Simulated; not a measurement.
The cost of calculations on C9H24GaN

C9H24GaN has 35 atoms, and is taken here as neutral and with spin multiplicity 1. A run at the MP2/def2-SVP level (292 basis functions) needed 13 s, on 4 threads of an Arm Neoverse V2, building on an earlier run. Every run below took under a minute.

Neighbour distances include: Ga–N 2.24 Å, Ga–C 2.02 Å, C–N 1.47 Å, C–C 1.53 to 1.54 Å. Single points, computed with an electronic-structure code. Settings: no search from other starts; started from an earlier run. Each run used 4 threads of an Arm Neoverse V2.

Method     Basis                      Energy (hartree)  Correlation energy (hartree)  HOMO–LUMO gap (eV)  Dipole (D)  Wall time  Notes
PBE-D4     def2-TZVP (502 functions)  −2336.30916       –                             4.86                4.22        15 s       also forces
revPBE-D4  def2-TZVP (502 functions)  −2336.97605       –                             4.95                –           12 s
r²SCAN-D4  def2-TZVP (502 functions)  −2336.89804       –                             5.60                –           22 s
HF         def2-TZVP (502 functions)  −2332.60402       –                             12.29               –           23 s
PBE0-D4    def2-TZVP (502 functions)  −2336.42128       –                             6.84                –           28 s
MP2        def2-SVP (292 functions)   −2333.65209       −1.72857                      –                   –           13 s       19 frozen orbitals

No ratio to PBE-D4/def2-TZVP is drawn for r²SCAN-D4/def2-TZVP, PBE0-D4/def2-TZVP or MP2/def2-SVP, since the runs differ in settings.

The MP2/def2-SVP run was launched with:
    dft run in.yaml --threads 4 --pin off --events-out ev --progress --plain --max-ram 6963MiB

Times are wall-clock times, each measured once on a host shared with other jobs, which makes it rough. The program was a development build of December 2026, and later builds may differ in speed. The results hold for the settings shown, and need not be converged.
